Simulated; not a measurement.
# How long does CCSD(T) take for Ca2F4?

Ca2F4 has 6 atoms, and is taken here with a charge of +1 and with spin multiplicity 2. A run at the CCSD(T)/def2-SVP level (104 basis functions) took 40 s, on 4 threads of an Arm Neoverse V2, building on an earlier run.

Neighbour distances: Ca–Ca 3.35 Å, Ca–F 1.98 to 2.17 Å. Single points, computed with an electronic-structure code. Settings: unrestricted; no search from other starts; started from an earlier run. Each run used 4 threads of an Arm Neoverse V2.
- PBE-D4 (def2-TZVP, 196 functions): 7.5 s; energy −1753.93068 hartree
- r²SCAN-D4 (def2-TZVP, 196 functions): 21 s; energy −1754.50941 hartree
- PBE0-D4 (def2-TZVP, 196 functions): 12 s; energy −1753.97930 hartree
- CCSD(T) (def2-SVP, 104 functions; 14 frozen orbitals): 40 s; energy −1751.78966 hartree, correlation energy −0.99469 hartree

No ratio to PBE-D4/def2-TZVP is drawn for r²SCAN-D4/def2-TZVP, PBE0-D4/def2-TZVP or CCSD(T)/def2-SVP, because of different settings or a start from an earlier run.

The CCSD(T)/def2-SVP run was launched with `dft run in.yaml --threads 4 --pin off --events-out ev --progress --plain --max-ram 3916MiB`.

Each time is the wall time of a single run on a host shared with other jobs, which makes it rough. The program was a development build of December 2026, and later builds may differ in speed. Results belong to these settings; their convergence is not shown here.
